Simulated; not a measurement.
# How long does r²SCAN take for CH5ISnZn?

CH5ISnZn has 9 atoms, and is taken here as neutral and with spin multiplicity 1. A run at the r²SCAN-D4/def2-SVP level (122 basis functions) finished in 3.3 s, on 2 threads of an Arm Neoverse V1.

Neighbour distances include: Sn–I 2.72 Å, Sn–C 2.21 Å, Zn–C 2.03 Å, Zn–H 1.53 Å. No bond of normal length joins CH3ISnZn, H and H, which come within 0.81 Å. Single points, computed with an electronic-structure code. Each run used 2 threads of an Arm Neoverse V1.

| Method | Basis | Energy (hartree) | Wall time | Notes |
| --- | --- | --- | --- | --- |
| r²SCAN-D4 | def2-SVP (122 functions) | −2332.37058 | 3.3 s | no search from other starts; core potential |
| HF | STO-3G (82 functions) | −14611.45572 | 14 s |  |

No ratio is drawn from the two times, since the runs differ in settings.

The r²SCAN-D4/def2-SVP run was launched with `dft run input.yaml --threads 2 --pin off --max-ram 4350MiB --events-out events.jsonl --progress --plain --runs-dir runs`.

Each time is the wall time of a single run on a shared host, where other jobs can slow it. The program was a development build of December 2026, and later builds may differ in speed. Unless noted, its times include a search for a lower state from other starts. Results belong to these settings; their convergence is not shown here.
